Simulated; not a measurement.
# How long does CCSD(T) take for C2H3FS?

C2H3FS (SMILES C=C(F)S) has 7 atoms, and is taken here as neutral and with spin multiplicity 1. A run at the CCSD(T)/def2-TZVPP level (177 basis functions) took 41 s, on 2 threads of an Arm Neoverse V2.

Neighbour distances include: C–S 1.75 Å, C–F 1.34 Å, C–C 1.32 Å, S–H 1.34 Å. Single points, run with an electronic-structure code. Each one ran with 2 threads of an Arm Neoverse V2.

| Method | Basis | Energy (hartree) | Correlation energy (hartree) | HOMO–LUMO gap (eV) | Dipole (D) | Wall time | Notes |
| --- | --- | --- | --- | --- | --- | --- | --- |
| BLYP-D4 | def2-TZVPP (177 functions) | −576.07480 | – | 4.59 | – | 1.4 s |  |
| revPBE-D4 | def2-TZVPP (177 functions) | −575.99481 | – | 4.68 | – | 1.4 s |  |
| B97M-V | def2-TZVPP (177 functions) | −575.96941 | – | 5.16 | – | 7.0 s |  |
| r²SCAN-D4 | def2-TZVPP (177 functions) | −575.99082 | – | 5.19 | 1.79 | 3.6 s | also forces |
| HSE06-D4 | def2-TZVPP (177 functions) | −575.76304 | – | 6.02 | – | 2.2 s |  |
| LC-ωPBE | def2-TZVPP (177 functions) | −575.87945 | – | 11.83 | – | 1.9 s |  |
| PBE0-D4 | def2-TZVPP (177 functions) | −575.77907 | – | 6.81 | – | 2.4 s |  |
| B2PLYP | def2-TZVPP (177 functions) | −575.85354 | – | – | – | 3.9 s | 8 frozen orbitals |
| MP2 | def2-QZVPP (331 functions) | −575.32515 | −0.80481 | – | – | 11 s | 8 frozen orbitals |
| RPA@PBE | def2-TZVPP (177 functions) | −575.64559 | −1.19285 | – | – | 3.9 s | 8 frozen orbitals |
| CCSD(T) | def2-TZVPP (177 functions) | −575.30870 | −0.80748 | – | – | 41 s | 8 frozen orbitals |

At the same numerical settings on the same kind of machine, B2PLYP/def2-TZVPP took about 2.7 times as long as BLYP-D4/def2-TZVPP, RPA@PBE/def2-TZVPP about 2.7 times and CCSD(T)/def2-TZVPP about 28 times. No ratio to BLYP-D4/def2-TZVPP is drawn for r²SCAN-D4/def2-TZVPP or MP2/def2-QZVPP, since the runs differ in settings.

The CCSD(T)/def2-TZVPP run was launched with `dft run in.yaml --threads 2 --pin off --events-out ev --progress --plain --max-ram 4352MiB`.

Each time is the wall time of a single run on a host shared with other jobs, which makes it rough. The times of the program are those of a development build of December 2026. Unless noted, its times include a search for a lower state from other starts. Results belong to these settings; their convergence is not shown here.
